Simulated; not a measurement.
# Timings for C4H16OSiSn: PBE, CCSD(T) and more

C4H16OSiSn has 23 atoms, and is taken here as neutral and with spin multiplicity 1. A run at the CCSD(T)/def2-TZVPP level finished in 39 s, on one NVIDIA H100 GPU and 4 threads of an AMD EPYC 7R13 (Zen 3). Every run below took under a minute.

Neighbour distances include: Sn–C 2.15 to 2.17 Å, Si–O 1.67 Å, Si–H 1.49 to 1.50 Å, O–H 0.96 Å. No bond of normal length joins C4H12Sn and SiH4O, which come within 2.24 Å. Single points, run with an electronic-structure code. Settings: def2-TZVPP; core potential. Hardware for each run: one NVIDIA H100 GPU and 4 threads of an AMD EPYC 7R13 (Zen 3).

| Method | Energy (hartree) | Dipole (D) | Wall time | Notes |
| --- | --- | --- | --- | --- |
| PBE-D4 | −740.74650 | 0.92 | 2.1 s | also forces |
| r²SCAN-D4 | −741.12924 | 0.95 | 2.2 s | also forces |
| B3LYP-D4 | −741.35688 | 0.97 | 2.2 s | also forces |
| PBE0-D4 | −740.82228 | 0.97 | 2.6 s | also forces |
| ωB97M-V | −741.00209 | 0.98 | 3.8 s | also forces |
| PBE-QIDH | −740.50336 | – | 2.9 s |  |
| MP2 | −739.52174 | – | 2.2 s |  |
| CCSD(T) | −739.64895 | – | 39 s |  |

No ratio to PBE-D4 is drawn for the higher levels, because of different settings or a GPU on a shared host.

Times are wall-clock times, each measured once on a host shared with other jobs, which makes it rough. Other jobs may have used the GPU too. The times of the program are those of a development build of December 2026. Unless noted, its times include a search for a lower state from other starts. Results belong to these settings; their convergence is not shown here.
